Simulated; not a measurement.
# LaTe2 at 3 levels of theory: results, times and hardware

The system is a crystal of composition LaTe2. A run at the r²SCAN level (3 atoms, 8×8×8 k mesh) needed 20 s, on 2 threads of an Arm Neoverse V2.

Cell: 3 atoms, space group Fm-3m, edges of 5.423 Å, angles of 60°, 37.58 Å³ per atom. Single points with forces, stress and populations, computed with an electronic-structure code. Settings: an 8×8×8 k mesh; no spin polarisation. Each run used 2 threads of an Arm Neoverse V2.
- LDA (plane waves to 420 eV with PAW): 6.9 s; no gap, pressure −3.2 GPa, largest force 0.006 eV/Å
- PBEsol (plane waves to 420 eV with PAW): 7.1 s; no gap, pressure −2.1 GPa, largest force 0.006 eV/Å
- r²SCAN (plane waves to 500 eV with PAW; also fields on a grid): 20 s; no gap, pressure 0.1 GPa, largest force 0.008 eV/Å

No ratio to LDA is drawn for r²SCAN, since the runs differ in settings.

The r²SCAN run was launched with `dft run input.yaml --threads 2 --pin off --max-ram 2662MiB --backend cpu --events-out ev --progress --plain --runs-dir out`.

Times are wall-clock times, each measured once on a shared host, where other jobs can slow it. The times of the program are those of a development build of December 2026. Results belong to these settings; their convergence is not shown here.
